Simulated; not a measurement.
# C2H6MgSn at 2 levels of theory: results, times and hardware

C2H6MgSn has 10 atoms, and is taken here as neutral and with spin multiplicity 1. A run at the r²SCAN-D4/def2-SVP level (102 basis functions) finished in 2.3 s, on 2 threads of an Intel Xeon at 2.7 GHz.

Neighbour distances include: Mg–Sn 2.70 Å, Sn–C 2.29 Å, Mg–C 2.32 to 2.46 Å, C–C 1.33 Å. Single points, run with an electronic-structure code. Each run used 2 threads of an Intel Xeon at 2.7 GHz.
- r²SCAN-D4 (def2-SVP, 102 functions; no search from other starts; core potential): 2.3 s; energy −493.98794 hartree
- HF (STO-3G, 52 functions): 0.69 s; energy −6238.63696 hartree

No ratio is drawn from the two times, since the runs differ in settings.

The r²SCAN-D4/def2-SVP run was launched with `dft run input.yaml --threads 2 --pin off --max-ram 4350MiB --events-out events.jsonl --progress --plain --runs-dir runs`.

Times are wall-clock times, each measured once on a shared host, where other jobs can slow it. The times of the program are those of a development build of December 2026. Unless noted, its times include a search for a lower state from other starts. The results hold for the settings shown, and need not be converged.
